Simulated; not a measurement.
# What BLYP and CCSD(T) cost for CH5ClMoN2O

CH5ClMoN2O (SMILES C[O][Mo](=[NH])(=[NH])[Cl]) has 11 atoms, and is taken here as neutral and with spin multiplicity 1. A run at the CCSD(T)/def2-SVP level (130 basis functions) needed 24 s, on 4 threads of an Arm Neoverse V2. Every run below took under a minute.

Neighbour distances include: Mo–Cl 2.29 Å, Mo–O 1.86 Å, Mo–N 1.72 Å, C–O 1.40 Å. Single points, run with an electronic-structure code. Settings: core potential. Hardware for each run: 4 threads of an Arm Neoverse V2.

| Method | Basis | Energy (hartree) | Correlation energy (hartree) | HOMO–LUMO gap (eV) | Dipole (D) | Wall time | Notes |
| --- | --- | --- | --- | --- | --- | --- | --- |
| BLYP-D4 | def2-TZVPP (292 functions) | −754.44900 | – | 3.93 | – | 3.1 s |  |
| revPBE-D4 | def2-TZVPP (292 functions) | −754.44140 | – | 3.98 | – | 3.0 s |  |
| B97M-V | def2-TZVPP (292 functions) | −754.33618 | – | 4.40 | – | 13 s |  |
| r²SCAN-D4 | def2-TZVPP (292 functions) | −754.38993 | – | 4.30 | 3.33 | 7.0 s | also forces |
| HSE06-D4 | def2-TZVPP (292 functions) | −754.04930 | – | 5.29 | – | 4.8 s |  |
| PBE0-D4 | def2-TZVPP (292 functions) | −754.06873 | – | 6.06 | – | 4.7 s |  |
| ωB97X-V | def2-TZVPP (292 functions) | −754.28410 | – | 10.48 | – | 12 s |  |
| B2PLYP | def2-TZVPP (292 functions) | −754.11584 | – | – | – | 11 s | 9 frozen orbitals |
| MP2 | def2-TZVPP (292 functions) | −753.36254 | −1.64701 | – | – | 7.5 s | 9 frozen orbitals |
| RPA@PBE | def2-TZVPP (292 functions) | −754.02320 | −2.40000 | – | – | 11 s | 9 frozen orbitals |
| CCSD(T) | def2-SVP (130 functions) | −752.54467 | −1.28926 | – | – | 24 s | 9 frozen orbitals |

At the same numerical settings on the same kind of machine, B2PLYP/def2-TZVPP took about 3.4 times as long as BLYP-D4/def2-TZVPP, MP2/def2-TZVPP about 2.4 times and RPA@PBE/def2-TZVPP about 3.4 times. No ratio to BLYP-D4/def2-TZVPP is drawn for r²SCAN-D4/def2-TZVPP or CCSD(T)/def2-SVP, since the runs differ in settings.

The CCSD(T)/def2-SVP run was launched with `dft run in.yaml --threads 4 --pin off --events-out ev --progress --plain --max-ram 11315MiB`.

Times are wall-clock times, each measured once on a shared host, where other jobs can slow it. The program was a development build of December 2026, and later builds may differ in speed. Unless noted, its times include a search for a lower state from other starts. The results hold for the settings shown, and need not be converged.
